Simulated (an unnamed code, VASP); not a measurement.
# The cost of calculations on BaCrPF

The system is a crystal of composition BaCrPF. A run at the r²SCAN+U level (8 atoms, 6×6×3 k mesh) needed 5.1 min in the unnamed code, on 1 thread of an Intel Xeon Platinum 8488C (Sapphire Rapids), building on an earlier run.

Cell: 8 atoms, space group P4/nmm, edges of 4.148, 4.148 and 9.440 Å, angles of 90°, 20.31 Å³ per atom. Single point with forces, stress, bands on a path, DOS, Bader charges, populations and fields on a grid, computed with the unnamed code. Settings: plane waves to 500 eV with PAW; a 6×6×3 k mesh; spin-polarised; symmetry off; started from an earlier run. r²SCAN+U (U = 4.94 eV on Cr) took 5.1 min on 1 thread of an Intel Xeon Platinum 8488C (Sapphire Rapids). Result: no gap, pressure 5.4 GPa, largest force 0.294 eV/Å, net moment 8.00 μB.

Another cell: 8 atoms, space group P4/nmm, edges of 4.168, 4.168 and 9.483 Å, angles of 90°, 20.59 Å³ per atom. Single point with forces and stress, computed with VASP 6.6.1. Settings: plane waves to 600 eV with PAW (Ba_sv, Cr_pv, F, P); an 8×8×4 k mesh; no spin polarisation; PBE. Result: no gap, pressure −6.3 GPa, largest force 2.001 eV/Å.

The forces show that the atoms are well away from equilibrium.

The r²SCAN+U run was launched with `dft run input.yaml --threads 1 --pin off --max-ram 2560MiB --backend cpu --events-out ev --progress --plain --runs-dir out`.

Each time is the wall time of a single run on a host shared with other jobs, which makes it rough. The unnamed code was a development build of December 2026, and later builds may differ in speed. Results belong to these settings; their convergence is not shown here.
